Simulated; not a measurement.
# How long does r²SCAN take for CO3Sn?

CO3Sn (SMILES O=[C]=[Sn]1[O][O]1) has 5 atoms, and is taken here as neutral and with spin multiplicity 1. A run at the r²SCAN-D4/def2-SVP level (82 basis functions) finished in 2.8 s, on 1 thread of an Arm Neoverse V1.

Neighbour distances: Sn–O 2.03 to 2.04 Å, Sn–C 2.47 Å, O–O 1.44 Å, C–O 1.12 Å. Single points, computed with an electronic-structure code. Each run used 1 thread of an Arm Neoverse V1.

| Method | Basis | Energy (hartree) | HOMO–LUMO gap (eV) | Wall time | Notes |
| --- | --- | --- | --- | --- | --- |
| r²SCAN-D4 | def2-SVP (82 functions) | −477.70766 | 2.31 | 2.8 s | no search from other starts; core potential |
| HF | STO-3G (47 functions) | −6222.12701 | – | 0.73 s |  |

No cost ratio is given, since the runs differ in settings.

The r²SCAN-D4/def2-SVP run was launched with `dft run input.yaml --threads 1 --pin off --max-ram 2610MiB --events-out events.jsonl --progress --plain --runs-dir runs`.

Each time is the wall time of a single run on a host shared with other jobs, which makes it rough. The program was a development build of December 2026, and later builds may differ in speed. Unless noted, its times include a search for a lower state from other starts. The results hold for the settings shown, and need not be converged.
